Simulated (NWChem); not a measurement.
# The cost of calculations on YNH3OF

YNH3OF has 7 atoms, and is taken here as neutral and with spin multiplicity 1. A run at the MP2/def2-SVP level (88 basis functions) needed 41 s in NWChem, on 1 thread of an Intel Xeon Platinum 8488C (Sapphire Rapids). Every run below took under a minute.

Neighbour distances include: Y–F 1.97 Å, Y–O 1.95 Å, Y–N 2.09 Å, Y–H 2.43 to 2.66 Å. Single points with forces, run with NWChem 7.3.0. Settings: core potential.

| Method | Basis | Energy (hartree) | Correlation energy (hartree) | HOMO–LUMO gap (eV) | Dipole (D) | Wall time | Hardware | Notes |
| --- | --- | --- | --- | --- | --- | --- | --- | --- |
| HF | def2-SVP (88 functions) | −268.33398 | – | 9.48 | 5.74 | 16 s | 1 thread, Intel Xeon 6975P-C (Granite Rapids) |  |
| B3LYP | def2-SVPD (124 functions) | −269.95418 | – | 4.36 | 4.88 | 39 s | 1 thread, Intel Xeon 6975P-C (Granite Rapids) |  |
| PBE0 | def2-SVP (88 functions) | −269.66381 | – | 4.74 | 4.48 | 34 s | 1 thread, Intel Xeon 6975P-C (Granite Rapids) |  |
| MP2 | def2-SVP (88 functions) | −269.08169 | −0.74771 | – | – | 41 s | 1 thread, Intel Xeon Platinum 8488C (Sapphire Rapids) | 3 frozen orbitals |

No ratio to HF/def2-SVP is drawn for B3LYP/def2-SVPD, PBE0/def2-SVP or MP2/def2-SVP, since the runs differ in hardware or settings.

The MP2/def2-SVP run was launched with `python run.py`.

Times are wall-clock times, each measured once on a host shared with other jobs, which makes it rough. Results belong to these settings; their convergence is not shown here.
